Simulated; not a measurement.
# AlSiH2S at 2 levels of theory: results, times and hardware

AlSiH2S (SMILES [AlH2][Si-]=S) has 5 atoms, and is taken here with a charge of −1 and with spin multiplicity 1. A run at the r²SCAN-D4/def2-SVPD level (91 basis functions) needed 2.1 s, on 1 thread of an Arm Neoverse V2. Every run below took under ten seconds.

Neighbour distances: Si–S 2.07 Å, Al–Si 2.39 Å, Al–H 1.64 Å. Single points, computed with an electronic-structure code. Each run used 1 thread of an Arm Neoverse V2.

| Method | Basis | Energy (hartree) | Wall time | Notes |
| --- | --- | --- | --- | --- |
| r²SCAN-D4 | def2-SVPD (91 functions) | −930.97315 | 2.1 s | no search from other starts |
| HF | STO-3G (29 functions) | −918.69607 | 0.10 s |  |

No ratio is drawn from the two times, since the runs differ in settings.

The r²SCAN-D4/def2-SVPD run was launched with `dft run input.yaml --threads 1 --pin off --max-ram 2610MiB --events-out events.jsonl --progress --plain --runs-dir runs`.

Each time is the wall time of a single run on a host shared with other jobs, which makes it rough. The program was a development build of December 2026, and later builds may differ in speed. Unless noted, its times include a search for a lower state from other starts. The results hold for the settings shown, and need not be converged.
